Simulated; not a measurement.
# How long does HSE06 take for Cd7F14?

The system is a slab of composition Cd7F14. A run at the HSE06 level (21 atoms, 6×4×1 k mesh) took 7.9 min, on 4 threads of an Intel Xeon at 2.7 GHz. Every run below took under ten minutes.

Cell: 21 atoms, edges of 3.876, 5.481 and 25.628 Å, angles of 90°. Single points, run with an electronic-structure code. Settings: plane waves to 420 eV with PAW (an earlier set); no spin polarisation. Each one ran with 4 threads of an Intel Xeon at 2.7 GHz.
- PBE (12×8×1 mesh; also forces): 1.7 min; gap 2.72 eV
- HSE06 (6×4×1 mesh): 7.9 min; gap 4.74 eV

No cost ratio is given, since the runs differ in settings.

Another structure of this composition, at the start: 21 atoms, edges of 3.796, 5.368 and 25.387 Å, angles of 90°. Relaxation of the atoms, run with an electronic-structure code. Settings: plane waves to 500 eV with PAW (an earlier set); a 5×4×1 k mesh; no spin polarisation. r²SCAN+rVV10 took 4.7 min on 4 threads of an Intel Xeon at 2.7 GHz. Result: gap 3.57 eV.

The HSE06 run was launched with `dft run input.yaml --threads 4 --pin off --max-ram 12288MiB --backend cpu --events-out ev --progress --plain --runs-dir out`.

Each time is the wall time of a single run on a shared host, where other jobs can slow it. The program was a development build of December 2026, and later builds may differ in speed. Gaps lie between the cell's highest filled and lowest empty level on the k mesh. Results belong to these settings; their convergence is not shown here.
